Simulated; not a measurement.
# Al48N49 at 5 levels of theory: results, times and hardware

The system is a supercell of composition Al48N49 with a charge of +1 per cell. A run at the HSE06 level (97 atoms, 1×1×1 shifted k mesh) finished in 27 s, on one NVIDIA GB200 GPU and 8 threads of an Arm Neoverse V2.

Cell: 97 atoms, edges of 9.341, 10.787 and 9.967 Å, angles of 90°, 10.35 Å³ per atom. Single points with forces, populations and analysis of states, computed with an electronic-structure code. Settings: a 1×1×1 shifted k mesh; spin-polarised; symmetry off.

| Method | Basis | Gap (eV) | Largest force (eV/Å) | Net moment (μB) | Wall time | Hardware |
| --- | --- | --- | --- | --- | --- | --- |
| LDA | PAW, 420 eV | 0.97 | 0.369 | 2.00 | 8.1 s | 1 × NVIDIA H100 + 4 threads, AMD EPYC 7R13 (Zen 3) |
| PBE | PAW, 420 eV | 1.20 | 0.164 | 2.00 | 10 s | 1 × NVIDIA H100 + 4 threads, AMD EPYC 7R13 (Zen 3) |
| r²SCAN | PAW, 500 eV | 1.93 | 0.124 | 2.00 | 16 s | 1 × NVIDIA H100 + 4 threads, AMD EPYC 7R13 (Zen 3) |
| HSE06 | PAW, 420 eV | 3.04 | 0.871 | 2.00 | 27 s | 1 × NVIDIA GB200 + 8 threads, Arm Neoverse V2 |
| PBE0 | PAW, 420 eV | 3.82 | 0.896 | 2.00 | 68 s | 1 × NVIDIA H100 + 4 threads, AMD EPYC 7R13 (Zen 3) |

No ratio to PBE is drawn for r²SCAN, HSE06 or PBE0, because of different hardware or settings or searches for a lower state. The gap is 1.84 eV wider with HSE06 than with PBE.

The HSE06 run was launched with `dft run in.yaml --threads 8 --pin off --max-ram 118750MiB --runs-dir r --events-out ev --progress --plain --backend cuda --devices 0, --max-vram 170GiB`.

Times are wall-clock times, each measured once on a shared host, where other jobs can slow it. Other jobs may have used the GPU too. The program was a development build of December 2026, and later builds may differ in speed. With spin, its times can include a search for a lower state. Gaps lie between the cell's highest filled and lowest empty level on the k mesh. The results hold for the settings shown, and need not be converged.
